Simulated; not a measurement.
C2H5MgO: results and run times by method

C2H5MgO (SMILES CC[O][Mg]) has 9 atoms, and is taken here as neutral and with spin multiplicity 2. A run at the CCSD(T)/def2-SVP level (85 basis functions) took 15 s, on 2 threads of an Arm Neoverse V2. Every run below took under a minute.

Neighbour distances: Mg–O 1.79 Å, C–O 1.38 Å, C–C 1.53 Å, C–H 1.10 to 1.11 Å. Single points, computed with an electronic-structure code. Settings: unrestricted. Each one ran with 2 threads of an Arm Neoverse V2.

Method   Basis                       Energy (hartree)  Correlation energy (hartree)  Dipole (D)  Wall time  Notes
PBE0     def2-TZVPD (194 functions)  −354.30380        –                             1.78        6.6 s      also forces
MP2      def2-TZVPP (195 functions)  −353.96998        −0.77185                      –           3.6 s      4 frozen orbitals
CCSD(T)  def2-SVP (85 functions)     −353.49495        −0.54200                      –           15 s       4 frozen orbitals

No ratio to PBE0/def2-TZVPD is drawn for MP2/def2-TZVPP or CCSD(T)/def2-SVP, since the runs differ in settings.

Another geometry was used too. Neighbour distances: Mg–O 1.73 Å, C–O 1.38 Å, C–C 1.53 Å, C–H 1.09 to 1.10 Å. Single point, run with an electronic-structure code. Settings: def2-SVP (85 functions); unrestricted; no search from other starts. r²SCAN-D4 took 2.4 s on 2 threads of an Arm Neoverse V2. Result: energy −354.22478 hartree.

The CCSD(T)/def2-SVP run was launched with:
    dft run input.yaml --threads 2 --pin off --max-ram 4350MiB --events-out events.jsonl --progress --plain --runs-dir runs

Each time is the wall time of a single run on a shared host, where other jobs can slow it. The times of the program are those of a development build of December 2026. Unless noted, its times include a search for a lower state from other starts. The results hold for the settings shown, and need not be converged.
